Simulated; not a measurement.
# How long does CCSDT(Q) take for GeSiCl?

GeSiCl has 3 atoms, and is taken here with a charge of +1 and with spin multiplicity 3, which need not be its ground state. A run at the CCSDT(Q)/cc-pVTZ level (111 basis functions) finished in 62 s, on one NVIDIA H100 GPU and 2 threads of an AMD EPYC 7R13 (Zen 3). Every run below took under five minutes.

Neighbour distances: Ge–Cl 2.19 Å, Ge–Si 2.41 Å. Single points, computed with an electronic-structure code.

| Method | Basis | Energy (hartree) | Correlation energy (hartree) | Wall time | Hardware | Notes |
| --- | --- | --- | --- | --- | --- | --- |
| PBE | cc-pVTZ (111 functions) | −2825.79035 | – | 4.7 s | 1 × NVIDIA H100 + 2 threads, AMD EPYC 7R13 (Zen 3) | unrestricted |
| r²SCAN | cc-pVTZ (111 functions) | −2826.36075 | – | 13 s | 1 × NVIDIA H100 + 2 threads, AMD EPYC 7R13 (Zen 3) | unrestricted |
| HF | cc-pVTZ (111 functions) | −2823.57745 | – | 14 s | 1 thread, AMD EPYC 7R13 (Zen 3) | unrestricted |
| B3LYP | cc-pVTZ (111 functions) | −2826.51109 | – | 5.5 s | 1 × NVIDIA H100 + 2 threads, AMD EPYC 7R13 (Zen 3) | unrestricted |
| PBE0 | cc-pVTZ (111 functions) | −2825.89566 | – | 4.1 s | 1 × NVIDIA H100 + 2 threads, AMD EPYC 7R13 (Zen 3) | unrestricted |
| ωB97M-V | cc-pVTZ (111 functions) | −2826.27795 | – | 10 s | 1 × NVIDIA H100 + 2 threads, AMD EPYC 7R13 (Zen 3) | unrestricted |
| B2PLYP | cc-pVTZ (111 functions) | −2825.77186 | – | 11 s | 1 × NVIDIA H100 + 2 threads, AMD EPYC 7R13 (Zen 3) | 24 frozen orbitals; unrestricted |
| MP2 | def2-SVP (68 functions) | −2823.37544 | −0.38525 | 15 s | 1 thread, Intel Xeon Platinum 8488C (Sapphire Rapids) | 19 frozen orbitals; restricted open-shell |
| RPA@PBE | cc-pVTZ (111 functions) | −2824.12860 | −0.60471 | 7.5 s | 1 × NVIDIA H100 + 2 threads, AMD EPYC 7R13 (Zen 3) | 24 frozen orbitals; unrestricted |
| CCSD(T) | cc-pVTZ (111 functions) | −2823.95871 | −0.38126 | 11 s | 1 × NVIDIA H100 + 2 threads, AMD EPYC 7R13 (Zen 3) | 24 frozen orbitals; unrestricted |
| CCSDT(Q) | cc-pVTZ (111 functions) | −2823.96250 | −0.38505 | 62 s | 1 × NVIDIA H100 + 2 threads, AMD EPYC 7R13 (Zen 3) | 24 frozen orbitals; unrestricted |

No ratio to PBE/cc-pVTZ is drawn for the higher levels, because of different hardware or settings or searches for a lower state. CCSDT(Q)/cc-pVTZ lies 3.79 millihartree below CCSD(T)/cc-pVTZ. A busy host probably lengthened the runs of PBE/cc-pVTZ and B3LYP/cc-pVTZ.

The CCSDT(Q)/cc-pVTZ run was launched with `dft run in.yaml --threads 2 --pin off --events-out ev --progress --plain --max-ram 24576MiB --backend cuda --devices 0, --max-vram 18GiB`.

Times are wall-clock times, each measured once on a host shared with other jobs, which makes it rough. Other jobs may have used the GPU too. The times of the program are those of a development build of December 2026. Unless noted, its times include a search for a lower state from other starts. The results hold for the settings shown, and need not be converged.
